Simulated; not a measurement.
# The cost of calculations on CH3GaS

CH3GaS has 6 atoms, and is taken here with a charge of +1 and with spin multiplicity 2. A run at the r²SCAN-D4/def2-SVP level (79 basis functions) needed 6.6 s, on 1 thread of an Intel Xeon Platinum 8259CL (Cascade Lake). Every run below took under a minute.

Neighbour distances: C–S 1.57 Å, C–H 1.09 Å. No bond of normal length joins CHS, Ga, H and H, which come within 0.82 Å. Single points, computed with an electronic-structure code. Settings: unrestricted. Hardware for each run: 1 thread of an Intel Xeon Platinum 8259CL (Cascade Lake).

| Method | Basis | Energy (hartree) | Wall time | Notes |
| --- | --- | --- | --- | --- |
| r²SCAN-D4 | def2-SVP (79 functions) | −2362.13169 | 6.6 s | no search from other starts |
| HF | STO-3G (35 functions) | −2332.97574 | 14 s |  |

No cost ratio is given, since the runs differ in settings. ⟨S²⟩ of the unrestricted determinant reaches 2.22, against 0.75 for a pure spin state.

The r²SCAN-D4/def2-SVP run was launched with `dft run input.yaml --threads 1 --pin off --max-ram 2610MiB --events-out events.jsonl --progress --plain --runs-dir runs`.

Each time is the wall time of a single run on a host shared with other jobs, which makes it rough. The program was a development build of December 2026, and later builds may differ in speed. Unless noted, its times include a search for a lower state from other starts. The results hold for the settings shown, and need not be converged.
